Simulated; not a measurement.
# How long does r²SCAN take for Mg2ZnO3?

The system is a crystal of composition Mg2ZnO3. A relaxation of cell and atoms at the r²SCAN+rVV10 level (6 atoms, 8×8×8 k mesh) needed 4.3 min, on 2 threads of an Arm Neoverse V1. Every run below took under ten minutes.

Starting cell: 6 atoms, space group Amm2, edges of 2.986, 2.757 and 7.922 Å, angles of 90°, 100.9° and 90°, 10.68 Å³ per atom. Relaxation of cell and atoms, computed with an electronic-structure code. Further output: fields on a grid. Settings: plane waves to 500 eV with PAW; an 8×8×8 k mesh; no spin polarisation. r²SCAN+rVV10 took 4.3 min on 2 threads of an Arm Neoverse V1. Result: relaxed volume 10.56 Å³/atom, gap 2.06 eV.

Starting cell: 6 atoms, space group P1, edges of 3.007, 2.706 and 7.966 Å, angles of 89°, 99.4° and 90.1°, 10.66 Å³ per atom. Relaxation of cell and atoms, computed with an electronic-structure code. Further output: fields on a grid. Settings: plane waves to 420 eV with PAW; a 6×6×6 k mesh; no spin polarisation. PBEsol took 5.5 min on 2 threads of an Arm Neoverse V1. Result: relaxed volume 9.48 Å³/atom, gap 2.35 eV.

The r²SCAN+rVV10 run was launched with `dft run input.yaml --threads 2 --pin off --max-ram 2211MiB --backend cpu --events-out ev --progress --plain --runs-dir out`.

Each time is the wall time of a single run on a host shared with other jobs, which makes it rough. The program was a development build of December 2026, and later builds may differ in speed. Gaps are read on the k mesh, which can miss the band edges. The results hold for the settings shown, and need not be converged.
